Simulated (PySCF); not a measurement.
# The cost of calculations on C6H8O

C6H8O (SMILES C=C=C(C)C(C)=O) has 15 atoms, and is taken here as neutral and with spin multiplicity 1. A TDDFT calculation at the PBE0/def2-SVPD level (207 basis functions) needed 30 s in PySCF, on 1 thread of an Arm Neoverse V2. Every run below took under a minute.

Neighbour distances: C–O 1.21 Å, C–C 1.29 to 1.51 Å, C–H 1.08 to 1.09 Å. TDDFT calculations with polarisability, computed with PySCF 2.14.0 (with in-house routines). Settings: density fitting. Each run used 1 thread of an Arm Neoverse V2.
- PBE0 (def2-SVPD, 207 functions; 6 singlets and 2 triplets): 30 s; lowest singlet excitation 3.91 eV, HOMO–LUMO gap 5.84 eV
- WP04 (MINI, 43 functions; 6 singlets and 5 triplets; Tamm–Dancoff): 3.6 s; lowest singlet excitation 3.49 eV, HOMO–LUMO gap 4.42 eV

No ratio is drawn from the two times, since the runs differ in settings.

Each time is the wall time of a single run on a host shared with other jobs, which makes it rough. Results belong to these settings; their convergence is not shown here.
